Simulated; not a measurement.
# Timings for Co2O2: PBE, RPA@PBE and more

Co2O2 has 4 atoms, and is taken here with a charge of −1 and with spin multiplicity 4, which need not be its ground state. A run at the RPA@PBE/def2-TZVPD level (176 basis functions) took 17 s, on 4 threads of an Intel Xeon at 2.5 GHz, building on an earlier run. Every run below took under five minutes.

Neighbour distances: Co–Co 2.12 Å, Co–O 1.78 Å. Single points, computed with an electronic-structure code. Settings: unrestricted; no search from other starts. Each run used 4 threads of an Intel Xeon at 2.5 GHz.

| Method | Basis | Energy (hartree) | Correlation energy (hartree) | Wall time | Notes |
| --- | --- | --- | --- | --- | --- |
| LDA | def2-TZVPD (176 functions) | −2910.03801 | – | 8.0 s | started from an earlier run |
| PBE-D4 | def2-TZVPD (176 functions) | −2915.54962 | – | 22 s | started from an earlier run |
| r²SCAN-D4 | def2-TZVPD (176 functions) | −2916.03349 | – | 42 s | started from an earlier run |
| HF | STO-3G (46 functions) | −2880.30554 | – | 8.5 s |  |
| B3LYP-D4 | def2-TZVPD (176 functions) | −2916.17707 | – | 58 s | started from an earlier run |
| BHLYP-D4 | def2-TZVPD (176 functions) | −2915.86439 | – | 71 s | started from an earlier run |
| PBE0-D4 | def2-TZVPD (176 functions) | −2915.45486 | – | 1.9 min | started from an earlier run |
| PBE-QIDH | def2-TZVPD (176 functions) | −2915.02715 | – | 2.4 min | 12 frozen orbitals; started from an earlier run |
| MP2 | def2-TZVPD (176 functions) | −2913.91855 | −1.42676 | 40 s | 12 frozen orbitals; started from an earlier run |
| RPA@PBE | def2-TZVPD (176 functions) | −2914.62796 | −2.83614 | 17 s | 12 frozen orbitals; started from an earlier run |

No ratio to PBE-D4/def2-TZVPD is drawn for the higher levels, because of a start from an earlier run. The highest filled level lies above zero in at least one run, where the extra charge is then held only by the finite basis. ⟨S²⟩ of the unrestricted determinant reaches 6.85, against 3.75 for a pure spin state.

The RPA@PBE/def2-TZVPD run was launched with `dft run in.yaml --threads 4 --pin off --events-out ev --progress --plain --max-ram 3916MiB`.

Each time is the wall time of a single run on a host shared with other jobs, which makes it rough. The times of the program are those of a development build of December 2026. The results hold for the settings shown, and need not be converged.
